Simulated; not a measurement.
# How long does HSE06 take for Cu31GaI32?

The system is a supercell of composition Cu31GaI32. A run at the HSE06 level (64 atoms, 1×1×1 shifted k mesh) needed 65 s, on one NVIDIA GB200 GPU and 8 threads of an Arm Neoverse V2.

Cell: 64 atoms, edges of 11.882 Å, angles of 90°, 26.21 Å³ per atom. Single points with forces, populations and analysis of states, run with an electronic-structure code. Settings: a 1×1×1 shifted k mesh; no spin polarisation; symmetry off. Each run used one NVIDIA GB200 GPU and 8 threads of an Arm Neoverse V2.

| Method | Basis | Gap (eV) | Largest force (eV/Å) | Wall time |
| --- | --- | --- | --- | --- |
| r²SCAN | PAW, 500 eV | 2.47 | 0.126 | 7.7 s |
| HSE06 | PAW, 420 eV | 3.34 | 0.294 | 65 s |

No ratio is drawn from the two times, since the runs differ in settings.

The HSE06 run was launched with `dft run in.yaml --threads 8 --pin off --max-ram 118750MiB --runs-dir r --events-out ev --progress --plain --backend cuda --devices 0, --max-vram 170GiB`.

Each time is the wall time of a single run on a shared host, where other jobs can slow it. Other jobs may have used the GPU too. The times of the program are those of a development build of December 2026. Gaps lie between the cell's highest filled and lowest empty level on the k mesh. Results belong to these settings; their convergence is not shown here.
